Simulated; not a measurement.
# CH2MgN: results and run times by method

CH2MgN (SMILES C=[N][Mg]) has 5 atoms, and is taken here as neutral and with spin multiplicity 2. A run at the CCSD(T)/def2-TZVPP level (122 basis functions) finished in 46 s, on 2 threads of an Arm Neoverse V2. Every run below took under a minute.

Neighbour distances: Mg–N 1.88 Å, C–N 1.24 Å, C–H 1.11 Å. Single points, computed with an electronic-structure code. Settings: def2-TZVPP (122 functions); unrestricted. Each run used 2 threads of an Arm Neoverse V2.

| Method | Energy (hartree) | Correlation energy (hartree) | Wall time | Notes |
| --- | --- | --- | --- | --- |
| PBE-D4 | −293.88968 | – | 2.4 s |  |
| r²SCAN-D4 | −294.04703 | – | 6.0 s |  |
| B3LYP-D4 | −294.15788 | – | 2.6 s |  |
| PBE0-D4 | −293.91022 | – | 2.6 s |  |
| ωB97M-V | −294.07430 | – | 8.5 s |  |
| CCSD(T) | −293.67408 | −0.57745 | 46 s | 3 frozen orbitals |

No ratio to PBE-D4 is drawn for the higher levels, because of different settings or searches for a lower state.

The CCSD(T) run was launched with `dft run in.yaml --threads 2 --pin off --events-out ev --progress --plain --max-ram 4352MiB`.

Times are wall-clock times, each measured once on a shared host, where other jobs can slow it. The program was a development build of December 2026, and later builds may differ in speed. Unless noted, its times include a search for a lower state from other starts. The results hold for the settings shown, and need not be converged.
